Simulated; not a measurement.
# Timings for CH5B2N: PBE, CCSD(T) and more

CH5B2N has 9 atoms, and is taken here as neutral and with spin multiplicity 1. A run at the CCSD(T)/def2-TZVPP level (194 basis functions) took 47 s, on 2 threads of an Arm Neoverse V2.

Neighbour distances: C–N 1.17 Å, B–N 1.42 Å, B–C 1.51 Å, B–H 1.19 to 1.22 Å. Single points, run with an electronic-structure code. Settings: def2-TZVPP (194 functions). Each one ran with 2 threads of an Arm Neoverse V2.

| Method | Energy (hartree) | Correlation energy (hartree) | HOMO–LUMO gap (eV) | Wall time | Notes |
| --- | --- | --- | --- | --- | --- |
| PBE-D4 | −145.38243 | – | – | 1.6 s |  |
| r²SCAN-D4 | −145.49555 | – | – | 3.5 s |  |
| B3LYP-D4 | −145.61355 | – | – | 2.3 s |  |
| PBE0-D4 | −145.39739 | – | 5.45 | 2.3 s |  |
| ωB97M-V | −145.51189 | – | – | 7.5 s |  |
| CCSD(T) | −145.24396 | −0.62313 | – | 47 s | 4 frozen orbitals |

With matching settings and hardware, r²SCAN-D4 took about 2.3 times as long as PBE-D4, ωB97M-V about 4.8 times and CCSD(T) about 30 times.

The CCSD(T) run was launched with `dft run in.yaml --threads 2 --pin off --events-out ev --progress --plain --max-ram 4352MiB`.

Times are wall-clock times, each measured once on a shared host, where other jobs can slow it. The times of the program are those of a development build of December 2026. Unless noted, its times include a search for a lower state from other starts. The results hold for the settings shown, and need not be converged.
